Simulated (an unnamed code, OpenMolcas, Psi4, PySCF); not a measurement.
What PBE cost for MoO2Cl2

MoO2Cl2 (SMILES [O]=[Mo](=[O])([Cl])[Cl]) has 5 atoms, and is taken here as neutral and with spin multiplicity 3, which need not be its ground state.

Neighbour distances: Mo–Cl 2.24 Å, Mo–O 1.66 Å. Single points, computed with Psi4 1.11. Settings: unrestricted.

Method  Basis                    Energy (hartree)  Correlation energy (hartree)  Dipole (D)  Wall time  Hardware                                                Notes
PBE     def2-SVP (95 functions)  −1138.22242       –                             0.43        73 s       1 thread, Intel Xeon 6975P-C (Granite Rapids)           core potential; also forces
r²SCAN  def2-SVP (95 functions)  −1138.61900       –                             0.29        53 s       1 thread, Intel Xeon 6975P-C (Granite Rapids)           core potential; also forces
HF      3-21G (80 functions)     −5019.96600       –                             3.02        14 s       1 thread, Intel Xeon at 2.5 GHz (Skylake/Cascade Lake)  also forces
B3LYP   def2-SVP (95 functions)  −1138.73839       –                             0.35        92 s       1 thread, Intel Xeon at 2.5 GHz (Skylake/Cascade Lake)  core potential; also forces
HSE06   def2-SVP (95 functions)  −1138.26762       –                             0.55        3.1 min    1 thread, Intel Xeon at 2.5 GHz (Skylake/Cascade Lake)  core potential; also forces
PBE0    def2-SVP (95 functions)  −1138.21646       –                             0.57        89 s       1 thread, Intel Xeon at 2.5 GHz (Skylake/Cascade Lake)  core potential; also forces
B2PLYP  def2-SVP (95 functions)  −1138.13346       –                             –           81 s       1 thread, Intel Xeon at 2.5 GHz (Skylake/Cascade Lake)  12 frozen orbitals; core potential; density fitting for correlation
MP2     def2-SVP (95 functions)  −1136.80683       −0.95863                      –           17 s       1 thread, Intel Xeon at 2.5 GHz (Skylake/Cascade Lake)  12 frozen orbitals; core potential
MP3     def2-SVP (95 functions)  −1136.78115       −0.93296                      –           39 s       1 thread, Intel Xeon at 2.5 GHz (Skylake/Cascade Lake)  12 frozen orbitals; core potential
CCSD    def2-SVP (95 functions)  −1136.82497       −0.97678                      –           6.6 min    1 thread, Intel Xeon at 2.5 GHz (Skylake/Cascade Lake)  12 frozen orbitals; core potential

At the same numerical settings on the same kind of machine, MP3/def2-SVP took about 2.2 times as long as MP2/def2-SVP, and CCSD/def2-SVP about 23 times. ⟨S²⟩ of the unrestricted determinant reaches 2.20, against 2.00 for a pure spin state. MP2/def2-SVP gives 98 % of the correlation energy of CCSD/def2-SVP. The T1 diagnostic reaches 0.052, so coupled cluster is less dependable here than usual.

The geometry is the same as above. Single points, run with the unnamed code. Settings: def2-SVP (95 functions); unrestricted; core potential. Each one ran with 1 thread of an Intel Xeon Platinum 8259CL (Cascade Lake).

Method   Energy (hartree)  Correlation energy (hartree)  Notes
revPBE   −1138.55756       –
r²SCAN   −1138.61920       –
HF       −1135.84820       –
PBE0     −1138.21646       –
MP2      −1136.80683       −0.95863                      12 frozen orbitals
CCSD(T)  −1136.86970       −1.02151                      12 frozen orbitals

No ratio to revPBE is drawn for the higher levels, because of different settings or searches for a lower state. ⟨S²⟩ of the unrestricted determinant reaches 2.20, against 2.00 for a pure spin state. MP2 gives 94 % of the correlation energy of CCSD(T).

The geometry is the same as above. Single points, computed with OpenMolcas 26.06. Settings: def2-SVP (95 functions); unrestricted; core potential. Each one ran with 1 thread of an AMD EPYC (Zen 3).

Method  Energy (hartree)  Dipole (D)
PBE     −1138.22222       7.42
r²SCAN  −1138.61915       0.29
HF      −1135.84820       0.97
B3LYP   −1138.73840       0.35

⟨S²⟩ of the unrestricted determinant reaches 2.20, against 2.00 for a pure spin state.

The geometry is the same as above. Single points, run with PySCF 2.14.0. Settings: def2-SVP (95 functions); unrestricted; core potential. Each one ran with 1 thread of an Arm Neoverse V2.

Method  Energy (hartree)  Dipole (D)  Notes
M06-2X  −1138.43519       1.94
B2PLYP  −1138.10912       –           12 frozen orbitals

The CCSD(T)/def2-SVP run was launched with:
    dft run in.yaml --threads 1 --pin off --max-ram 3480MiB --events-out events.jsonl --progress --plain --runs-dir runs

Each time is the wall time of a single run on a shared host, where other jobs can slow it. The unnamed code was a development build of December 2026. Results belong to these settings; their convergence is not shown here.
